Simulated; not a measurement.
# Timings for C5H2N2O2: r²SCAN, CCSD(T) and more

C5H2N2O2 (SMILES N#Cc1cc(=O)nco1) has 11 atoms, and is taken here as neutral and with spin multiplicity 1. A run at the CCSD(T)/def2-SVP level (136 basis functions) took 36 s, on 4 threads of an Arm Neoverse V1. Every run below took under a minute.

Neighbour distances: C–O 1.21 to 1.37 Å, C–N 1.16 to 1.42 Å, C–C 1.36 to 1.47 Å, C–H 1.09 to 1.10 Å. Single points, computed with an electronic-structure code. Hardware for each run: 4 threads of an Arm Neoverse V1.
- MP2 (def2-TZVPP, 307 functions; 9 frozen orbitals): 9.6 s; energy −450.84556 hartree, correlation energy −1.58971 hartree
- CCSD(T) (def2-SVP, 136 functions; 9 frozen orbitals): 36 s; energy −450.10327 hartree, correlation energy −1.37368 hartree

No ratio is drawn from the two times, since the runs differ in settings.

Another geometry was used too. Neighbour distances: C–O 1.20 to 1.36 Å, C–N 1.14 to 1.41 Å, C–C 1.35 to 1.48 Å, C–H 1.08 Å. Single point, run with an electronic-structure code. Settings: def2-SVP (136 functions); no search from other starts. r²SCAN-D4 took 2.0 s on 4 threads of an Arm Neoverse V1. Result: energy −451.05473 hartree.

The CCSD(T)/def2-SVP run was launched with `dft run input.yaml --threads 4 --pin off --max-ram 7830MiB --events-out events.jsonl --progress --plain --runs-dir runs`.

Each time is the wall time of a single run on a host shared with other jobs, which makes it rough. The program was a development build of December 2026, and later builds may differ in speed. Unless noted, its times include a search for a lower state from other starts. The results hold for the settings shown, and need not be converged.
